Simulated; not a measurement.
# Timings for CH5F2GaSi: r²SCAN, CCSD(T) and more

CH5F2GaSi (SMILES C[SiH2][Ga]([F])[F]) has 10 atoms, and is taken here as neutral and with spin multiplicity 1. A run at the CCSD(T)/def2-SVP level (117 basis functions) needed 9.3 s, on 2 threads of an Intel Xeon 6975P-C (Granite Rapids). Every run below took under ten seconds.

Neighbour distances include: Ga–Si 2.40 Å, Ga–F 1.76 Å, Si–C 1.88 Å, Si–H 1.49 Å. Single points, run with an electronic-structure code. Each run used 2 threads of an Intel Xeon 6975P-C (Granite Rapids).
- MP2 (def2-TZVPP, 253 functions; 17 frozen orbitals): 4.2 s; energy −2453.08954 hartree, correlation energy −1.02594 hartree
- CCSD(T) (def2-SVP, 117 functions; 17 frozen orbitals): 9.3 s; energy −2452.28693 hartree, correlation energy −0.87473 hartree

No cost ratio is given, since the runs differ in settings.

Another geometry was used too. Neighbour distances include: Ga–Si 2.42 Å, Ga–F 1.79 Å, Si–C 1.90 Å, Si–H 1.47 Å. Single point, computed with an electronic-structure code. Settings: def2-SVP (117 functions); no search from other starts. r²SCAN-D4 took 1.2 s on 2 threads of an Intel Xeon 6975P-C (Granite Rapids). Result: energy −2454.58027 hartree, HOMO–LUMO gap 5.60 eV.

The CCSD(T)/def2-SVP run was launched with `dft run input.yaml --threads 2 --pin off --max-ram 4350MiB --events-out events.jsonl --progress --plain --runs-dir runs`.

Each time is the wall time of a single run on a host shared with other jobs, which makes it rough. The times of the program are those of a development build of December 2026. Unless noted, its times include a search for a lower state from other starts. Results belong to these settings; their convergence is not shown here.
